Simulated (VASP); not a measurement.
# How long does r²SCAN take for TcN2?

The system is a crystal of composition TcN2. A relaxation of cell and atoms at the r²SCAN-D4 level (3 atoms, 10×10×10 k mesh) needed 4.2 min in VASP, with 1 MPI rank on an AMD EPYC 9R14 (Zen 4).

Starting cell: 3 atoms, space group Fm-3m, edges of 3.457 Å, angles of 60°, 9.74 Å³ per atom. Relaxations of cell and atoms, computed with VASP 6.6.1. Settings: plane waves to 600 eV with PAW (N, Tc_pv); a 10×10×10 k mesh; no spin polarisation. Hardware for each run: 1 MPI rank on an AMD EPYC 9R14 (Zen 4).

| Method | Relaxed volume (Å³/atom) | Gap (eV) | Wall time |
| --- | --- | --- | --- |
| PBE-D3(BJ) | 9.39 | none | 50 s |
| RPBE | 9.71 | none | 37 s |
| r²SCAN-D4 | 9.37 | none | 4.2 min |

No ratio to PBE-D3(BJ) is drawn for r²SCAN-D4, because of possibly different numbers of steps. The cell relaxes to 9.37 Å³ per atom with r²SCAN-D4, against 9.71 with RPBE. The time of r²SCAN-D4 includes a first step with PBE, which took 17 s.

Each step of the r²SCAN-D4 run was launched with `mpirun -np 1 vasp_std > vasp.out`.

Times are wall-clock times, each measured once on a shared host, where other jobs can slow it. Results belong to these settings; their convergence is not shown here.
